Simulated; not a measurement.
# What PBE and CCSD(T) cost for CSi5

CSi5 has 6 atoms, and is taken here as neutral and with spin multiplicity 1. A run at the CCSD(T)/def2-TZVPP level (241 basis functions) needed 26 s, on 4 threads of an Intel Xeon 6975P-C (Granite Rapids), building on an earlier run.

Neighbour distances: Si–Si 2.27 to 2.66 Å, Si–C 1.76 to 1.94 Å. Single points, computed with an electronic-structure code. Settings: no search from other starts; started from an earlier run. Hardware for each run: 4 threads of an Intel Xeon 6975P-C (Granite Rapids).
- PBE-D4 (def2-TZVP, 216 functions; also forces): 1.9 s; energy −1484.75579 hartree, HOMO–LUMO gap 1.40 eV, dipole 0.88 D
- B97M-V (def2-TZVP, 216 functions): 4.2 s; energy −1485.14318 hartree, HOMO–LUMO gap 1.67 eV
- r²SCAN-D4 (def2-TZVP, 216 functions): 2.7 s; energy −1485.34924 hartree, HOMO–LUMO gap 1.56 eV
- BHLYP-D4 (def2-TZVP, 216 functions): 3.2 s; energy −1485.46123 hartree, HOMO–LUMO gap 4.19 eV
- PBE0-D4 (def2-TZVP, 216 functions): 2.9 s; energy −1484.86019 hartree, HOMO–LUMO gap 2.80 eV
- CCSD(T) (def2-TZVPP, 241 functions; 26 frozen orbitals): 26 s; energy −1483.17256 hartree, correlation energy −0.78395 hartree

No ratio to PBE-D4/def2-TZVP is drawn for the higher levels, since the runs differ in settings.

The CCSD(T)/def2-TZVPP run was launched with `dft run in.yaml --threads 4 --pin off --events-out ev --progress --plain --max-ram 4787MiB`.

Times are wall-clock times, each measured once on a shared host, where other jobs can slow it. The times of the program are those of a development build of December 2026. The results hold for the settings shown, and need not be converged.
